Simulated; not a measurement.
# What RPBE and B2PLYP cost for CH4Cl2SSi

CH4Cl2SSi has 9 atoms, and is taken here with a charge of +1 and with spin multiplicity 2. A run at the B2PLYP/6-31G* level (94 basis functions) finished in 13 s, on 4 threads of an Arm Neoverse V2. Every run below took under a minute.

Neighbour distances include: Si–Cl 2.04 to 2.05 Å, Si–S 2.12 Å, Si–C 1.85 Å, S–H 1.35 Å. Single point with forces, run with an electronic-structure code. Settings: 6-31G* (94 functions); unrestricted. B2PLYP (21 frozen orbitals) took 13 s on 4 threads of an Arm Neoverse V2. Result: energy −1647.67642 hartree.

Another geometry was used too. Neighbour distances: Si–Cl 2.56 Å, Si–S 2.65 Å, Si–C 2.31 Å, S–H 1.68 Å. No bond of normal length joins CHCl2SSi, H, H and H, which come within 1.36 Å. The geometry need not be a minimum. Single point with forces, computed with an electronic-structure code. Settings: def2-TZVP (203 functions); unrestricted. RPBE-D3(BJ)-ATM took 36 s on 4 threads of an Arm Neoverse V2. Result: energy −1648.12125 hartree.

The B2PLYP/6-31G* run was launched with `dft run in.yaml --threads 4 --pin off --events-out ev --progress --plain --max-ram 10444MiB`.

Times are wall-clock times, each measured once on a host shared with other jobs, which makes it rough. The times of the program are those of a development build of December 2026. Unless noted, its times include a search for a lower state from other starts. The results hold for the settings shown, and need not be converged.
